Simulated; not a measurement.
What PBE and CCSD(T) cost for CH7ClSi

CH7ClSi has 10 atoms, and is taken here as neutral and with spin multiplicity 1. A run at the CCSD(T)/def2-TZVPP level (213 basis functions) took 33 s, on 4 threads of an Arm Neoverse V1. Every run below took under a minute.

Neighbour distances: Si–Cl 2.54 Å, Si–C 1.85 Å, Si–H 1.47 to 1.72 Å, C–H 1.09 Å. No bond of normal length joins CH6ClSi and H, which come within 0.89 Å. The geometry comes from a search for a transition state. Single points, run with an electronic-structure code. Each one ran with 4 threads of an Arm Neoverse V1.

Method     Basis                       Energy (hartree)  Correlation energy (hartree)  HOMO–LUMO gap (eV)  Wall time  Notes
LDA        def2-TZVPP (213 functions)  −788.92107        –                             –                   0.90 s
PBE-D4     def2-TZVPP (213 functions)  −791.59775        –                             –                   1.4 s
B97M-V     def2-TZVPP (213 functions)  −791.80226        –                             –                   6.5 s
r²SCAN-D4  def2-TZVPP (213 functions)  −791.91368        –                             –                   2.6 s
HF         STO-3G (30 functions)       −781.51917        –                             –                   0.10 s
B3LYP-D4   def2-TZVPP (213 functions)  −792.05195        –                             –                   1.7 s
PBE0-D4    def2-TZVPP (213 functions)  −791.67221        –                             6.96                1.9 s
ωB97M-V    def2-TZVPP (213 functions)  −791.90355        –                             –                   5.5 s
B2PLYP     def2-TZVPP (213 functions)  −791.69389        –                             –                   3.2 s      11 frozen orbitals
MP2        def2-QZVPP (407 functions)  −790.95422        −0.58923                      –                   11 s       11 frozen orbitals
RPA@PBE    def2-TZVPP (213 functions)  −791.26724        −0.97113                      –                   2.8 s      11 frozen orbitals
CCSD(T)    def2-TZVPP (213 functions)  −790.96134        −0.62109                      –                   33 s       11 frozen orbitals

At the same numerical settings on the same kind of machine, B2PLYP/def2-TZVPP took about 2.3 times as long as PBE-D4/def2-TZVPP, RPA@PBE/def2-TZVPP about 2.1 times and CCSD(T)/def2-TZVPP about 24 times. No ratio to PBE-D4/def2-TZVPP is drawn for MP2/def2-QZVPP, since the runs differ in settings.

The CCSD(T)/def2-TZVPP run was launched with:
    dft run in.yaml --threads 4 --pin off --events-out ev --progress --plain --max-ram 9574MiB

Times are wall-clock times, each measured once on a host shared with other jobs, which makes it rough. The times of the program are those of a development build of December 2026. Unless noted, its times include a search for a lower state from other starts. Results belong to these settings; their convergence is not shown here.
